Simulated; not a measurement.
# The cost of calculations on CH6FGaSi

CH6FGaSi (SMILES FC[SiH2][GaH2]) has 10 atoms, and is taken here as neutral and with spin multiplicity 3, which need not be its ground state. A run at the r²SCAN0-D3(BJ)/def2-TZVPD level (228 basis functions) needed 7.5 s, on 4 threads of an Intel Xeon 6985P-C. Every run below took under ten seconds.

Neighbour distances include: Ga–Si 2.41 Å, Si–C 1.92 Å, C–F 1.43 Å, Ga–H 1.57 Å. Single point, run with an electronic-structure code. Settings: 6-31G* (90 functions); unrestricted; scalar-relativistic. CAM-B3LYP-D3(BJ)-ATM took 2.1 s on 4 threads of an Intel Xeon 6985P-C. Result: energy −2371.35965 hartree.

Another geometry was used too. Neighbour distances include: Ga–Si 2.10 Å, Si–C 2.02 Å, C–F 1.43 Å, Ga–H 1.51 to 1.54 Å. The geometry need not be a minimum. Single point, run with an electronic-structure code. Settings: def2-TZVPD (228 functions); unrestricted. r²SCAN0-D3(BJ) took 7.5 s on 4 threads of an Intel Xeon 6985P-C. Result: energy −2355.54396 hartree.

The r²SCAN0-D3(BJ)/def2-TZVPD run was launched with `dft run in.yaml --threads 4 --pin off --events-out ev --progress --plain --max-ram 10444MiB`.

Times are wall-clock times, each measured once on a host shared with other jobs, which makes it rough. The times of the program are those of a development build of December 2026. Unless noted, its times include a search for a lower state from other starts. Results belong to these settings; their convergence is not shown here.
